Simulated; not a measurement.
# The cost of calculations on C5H11Ga

C5H11Ga has 17 atoms, and is taken here as neutral and with spin multiplicity 1. A run at the CCSD(T)/def2-SVP level (157 basis functions) took 46 s, on 4 threads of an Arm Neoverse V1.

Neighbour distances: Ga–C 2.05 Å, C–C 1.53 to 1.54 Å, C–H 1.10 to 1.11 Å. Single points, computed with an electronic-structure code. Each run used 4 threads of an Arm Neoverse V1.
- MP2 (def2-TZVPP, 357 functions; 14 frozen orbitals): 12 s; energy −2120.13099 hartree, correlation energy −1.08934 hartree
- CCSD(T) (def2-SVP, 157 functions; 14 frozen orbitals): 46 s; energy −2119.60252 hartree, correlation energy −1.01869 hartree

No ratio is drawn from the two times, since the runs differ in settings.

Another geometry was used too. Neighbour distances: Ga–C 2.16 Å, C–C 1.52 to 1.54 Å, C–H 1.09 to 1.11 Å. Single point, computed with an electronic-structure code. Settings: def2-SVP (157 functions); no search from other starts. r²SCAN-D4 took 2.6 s on 4 threads of an Arm Neoverse V1. Result: energy −2121.45915 hartree.

The CCSD(T)/def2-SVP run was launched with `dft run input.yaml --threads 4 --pin off --max-ram 7830MiB --events-out events.jsonl --progress --plain --runs-dir runs`.

Each time is the wall time of a single run on a host shared with other jobs, which makes it rough. The times of the program are those of a development build of December 2026. Unless noted, its times include a search for a lower state from other starts. Results belong to these settings; their convergence is not shown here.
